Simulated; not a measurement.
# How long does PBE0 take for Zn5Se4F2?

Zn5Se4F2 has 11 atoms, and is taken here as neutral and with spin multiplicity 1. A run at the PBE0-D4/def2-SVP level (311 basis functions) needed 35 s, on 4 threads of an Arm Neoverse V1, building on an earlier run. Every run below took under five minutes.

Neighbour distances: Zn–Se 2.24 to 2.68 Å, Zn–Zn 2.74 to 2.93 Å, Zn–F 1.78 to 2.02 Å. Single points, run with an electronic-structure code. Settings: no search from other starts. Each run used 4 threads of an Arm Neoverse V1.
- PBE-D4 (def2-SVP, 311 functions; started from an earlier run): 12 s; energy −18697.72738 hartree, HOMO–LUMO gap 1.99 eV
- r²SCAN-D4 (def2-SVP, 311 functions; started from an earlier run; also forces): 31 s; energy −18700.55618 hartree, HOMO–LUMO gap 2.41 eV, dipole 10.80 D
- HF (STO-3G, 172 functions): 72 s; energy −18476.87455 hartree, HOMO–LUMO gap 5.61 eV
- PBE0-D4 (def2-SVP, 311 functions; started from an earlier run): 35 s; energy −18698.16676 hartree, HOMO–LUMO gap 3.71 eV

No ratio to PBE-D4/def2-SVP is drawn for r²SCAN-D4/def2-SVP or PBE0-D4/def2-SVP, because of different settings or a start from an earlier run.

The PBE0-D4/def2-SVP run was launched with `dft run in.yaml --threads 4 --pin off --events-out ev --progress --plain --max-ram 6963MiB`.

Times are wall-clock times, each measured once on a shared host, where other jobs can slow it. The program was a development build of December 2026, and later builds may differ in speed. The results hold for the settings shown, and need not be converged.
